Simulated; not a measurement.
# Timings for GaAsH6O3: BLYP and PBE0

GaAsH6O3 has 11 atoms, and is taken here with a charge of +1 and with spin multiplicity 2. A run at the PBE0/def2-SVPD level (193 basis functions) needed 30 s, on 2 threads of an Intel Xeon Platinum 8259CL (Cascade Lake). Every run below took under a minute.

Neighbour distances: Ga–As 2.70 Å, Ga–O 1.79 Å, As–H 1.51 Å, O–H 0.96 Å. Single point, computed with an electronic-structure code. Settings: def2-SVPD (193 functions); unrestricted. PBE0 took 30 s on 2 threads of an Intel Xeon Platinum 8259CL (Cascade Lake). Result: energy −4388.29032 hartree.

Another geometry was used too. Neighbour distances: Ga–As 2.71 Å, Ga–O 1.79 to 1.80 Å, As–H 1.51 Å, O–H 0.96 Å. Single point with forces, run with an electronic-structure code. Settings: def2-TZVP (225 functions); restricted open-shell. BLYP took 29 s on 4 threads of an Arm Neoverse V2. Result: energy −4389.93122 hartree.

The PBE0/def2-SVPD run was launched with `dft run input.yaml --threads 2 --pin off --max-ram 6090MiB --events-out events.jsonl --progress --plain --runs-dir runs`.

Times are wall-clock times, each measured once on a host shared with other jobs, which makes it rough. The times of the program are those of a development build of December 2026. Unless noted, its times include a search for a lower state from other starts. The results hold for the settings shown, and need not be converged.
